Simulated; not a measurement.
# Timings for Ga47N48: PBE, HSE06 and more

The system is a supercell of composition Ga47N48. A run at the HSE06 level (95 atoms, 1×1×1 shifted k mesh) needed 2.1 min, on one NVIDIA H100 GPU and 5 threads of an AMD EPYC 7R13 (Zen 3), building on an earlier run.

Cell: 95 atoms, edges of 11.150, 11.150 and 10.487 Å, angles of 90°, 90° and 120°, 11.88 Å³ per atom. Single points with forces, computed with an electronic-structure code. Settings: a 1×1×1 shifted k mesh; spin-polarised; total moment held. Hardware for each run: one NVIDIA H100 GPU and 5 threads of an AMD EPYC 7R13 (Zen 3).

| Method | Basis | Gap (eV) | Largest force (eV/Å) | Net moment (μB) | Wall time | Notes |
| --- | --- | --- | --- | --- | --- | --- |
| PBE | PAW (an earlier set), 420 eV | 0.42 | 0.004 | 1.00 | 5.4 s | started from an earlier run |
| r²SCAN | PAW (an earlier set), 500 eV | 0.63 | 0.301 | 1.00 | 18 s |  |
| HSE06 | PAW (an earlier set), 420 eV | 1.02 | 0.512 | 1.00 | 2.1 min | started from an earlier run; also populations, field gradients and analysis of states |

No ratio to PBE is drawn for r²SCAN or HSE06, since the runs differ in settings. The gap is 0.60 eV wider with HSE06 than with PBE.

Times are wall-clock times, each measured once on a shared host, where other jobs can slow it. Other jobs may have used the GPU too. The program was a development build of December 2026, and later builds may differ in speed. With spin, its times can include a search for a lower state. Gaps lie between the cell's highest filled and lowest empty level on the k mesh. Results belong to these settings; their convergence is not shown here.
